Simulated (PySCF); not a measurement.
# How long does TPSSh take for CeN2H4?

CeN2H4 has 7 atoms, and is taken here with a charge of +1 and with spin multiplicity 1. A run at the TPSSh level (81 basis functions) finished in 7.7 s in PySCF, on 2 threads of an Arm Neoverse N1, building on an earlier run. Every run below took under ten seconds.

Neighbour distances: Ce–N 2.17 Å, Ce–H 2.87 to 2.94 Å, N–H 1.02 Å. Single points with forces, run with PySCF 2.14.0. Settings: Ce lcecp-1-SVP with ECP47, N def2-SVP, H def2-SVP (81 functions); density fitting; one f electron in the core, outside the multiplicity; started from an earlier run. Hardware for each run: 2 threads of an Arm Neoverse N1.
- M06-L: 8.0 s; energy −143.89007 hartree, HOMO–LUMO gap 4.20 eV
- TPSSh: 7.7 s; energy −143.90850 hartree, HOMO–LUMO gap 4.25 eV

No ratio is drawn from the two times, because of a start from an earlier run.

The TPSSh run was launched with `OMP_NUM_THREADS=2 python run.py`.

Times are wall-clock times, each measured once on a host shared with other jobs, which makes it rough. The results hold for the settings shown, and need not be converged.
